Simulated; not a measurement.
# The cost of calculations on CH3NaO

CH3NaO has 6 atoms, and is taken here with a charge of +1 and with spin multiplicity 2. A run at the MP2/aug-cc-pVDZ level (100 basis functions) needed 14 s, on 1 thread of an Intel Xeon 6975P-C (Granite Rapids). Every run below took under a minute.

Neighbour distances: Na–O 1.93 Å, C–O 1.42 Å, C–H 1.12 Å. Single point, computed with an electronic-structure code. Settings: aug-cc-pVDZ (100 functions); unrestricted. MP2 (3 frozen orbitals) took 14 s on 1 thread of an Intel Xeon 6975P-C (Granite Rapids). Result: energy −276.43964 hartree, correlation energy −0.31310 hartree.

Another geometry was used too. Neighbour distances: Na–O 1.89 Å, C–O 1.39 Å, C–H 1.10 Å. Single point, run with an electronic-structure code. Settings: 3-21G (37 functions); unrestricted. HF took 0.92 s on 1 thread of an Intel Xeon 6975P-C (Granite Rapids). Result: energy −274.50201 hartree.

The MP2/aug-cc-pVDZ run was launched with `dft run molecule.yaml --threads 1 --pin off --max-ram 2610MiB --events-out events.jsonl --progress --plain --runs-dir runs`.

Times are wall-clock times, each measured once on a host shared with other jobs, which makes it rough. The program was a development build of December 2026, and later builds may differ in speed. Unless noted, its times include a search for a lower state from other starts. Results belong to these settings; their convergence is not shown here.
